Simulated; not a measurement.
# Si3O5: results and run times by method

Si3O5 has 8 atoms, and is taken here as neutral and with spin multiplicity 1. A run at the HSE06-D4/def2-TZVP level (266 basis functions) took 5.5 s, on 4 threads of an Arm Neoverse V2, building on an earlier run. Every run below took under ten seconds.

Neighbour distances: Si–O 1.54 to 1.70 Å. Single points, run with an electronic-structure code. Settings: def2-TZVP (266 functions); no search from other starts; started from an earlier run. Each run used 4 threads of an Arm Neoverse V2.

| Method | Energy (hartree) | HOMO–LUMO gap (eV) | Dipole (D) | Wall time | Notes |
| --- | --- | --- | --- | --- | --- |
| LDA | −1238.83764 | 0.30 | – | 1.7 s |  |
| PBE-D4 | −1244.11646 | 0.30 | 2.26 | 3.6 s | also forces |
| r²SCAN-D4 | −1244.65835 | 0.29 | – | 6.0 s |  |
| HSE06-D4 | −1244.08874 | 0.38 | – | 5.5 s |  |
| PBE0-D4 | −1244.11863 | 0.92 | – | 5.5 s |  |

No ratio to PBE-D4 is drawn for r²SCAN-D4, HSE06-D4 or PBE0-D4, since the runs differ in settings.

The HSE06-D4 run was launched with `dft run in.yaml --threads 4 --pin off --events-out ev --progress --plain --max-ram 4787MiB`.

Times are wall-clock times, each measured once on a host shared with other jobs, which makes it rough. The times of the program are those of a development build of December 2026. The results hold for the settings shown, and need not be converged.
